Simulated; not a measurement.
# Si2HClF at 4 levels of theory: results, times and hardware

Si2HClF (SMILES F[Si](=[SiH])Cl) has 5 atoms, and is taken here as neutral and with spin multiplicity 2. A run at the CCSD(T)/def2-SVP level (73 basis functions) finished in 4.8 s, on 2 threads of an Intel Xeon Platinum 8259CL (Cascade Lake). Every run below took under a minute.

Neighbour distances: Si–Cl 2.07 Å, Si–Si 2.29 Å, Si–F 1.61 Å, Si–H 1.53 Å. Single points, run with an electronic-structure code. Settings: unrestricted. Each run used 2 threads of an Intel Xeon Platinum 8259CL (Cascade Lake).

| Method | Basis | Energy (hartree) | Correlation energy (hartree) | Dipole (D) | Wall time | Notes |
| --- | --- | --- | --- | --- | --- | --- |
| PBE0 | def2-TZVPD (181 functions) | −1139.25116 | – | 0.55 | 12 s | also forces |
| MP2 | def2-TZVPP (171 functions) | −1138.13493 | −0.63897 | – | 6.3 s | 16 frozen orbitals |
| CCSD(T) | def2-SVP (73 functions) | −1137.52527 | −0.53114 | – | 4.8 s | 16 frozen orbitals |

No ratio to PBE0/def2-TZVPD is drawn for MP2/def2-TZVPP or CCSD(T)/def2-SVP, since the runs differ in settings.

Another geometry was used too. Neighbour distances: Si–Cl 2.06 Å, Si–Si 2.21 Å, Si–F 1.63 Å, Si–H 1.51 Å. Single point, run with an electronic-structure code. Settings: def2-SVP (73 functions); unrestricted; no search from other starts. r²SCAN-D4 took 2.2 s on 2 threads of an Intel Xeon Platinum 8259CL (Cascade Lake). Result: energy −1139.11358 hartree.

The CCSD(T)/def2-SVP run was launched with `dft run input.yaml --threads 2 --pin off --max-ram 4350MiB --events-out events.jsonl --progress --plain --runs-dir runs`.

Times are wall-clock times, each measured once on a shared host, where other jobs can slow it. The times of the program are those of a development build of December 2026. Unless noted, its times include a search for a lower state from other starts. The results hold for the settings shown, and need not be converged.
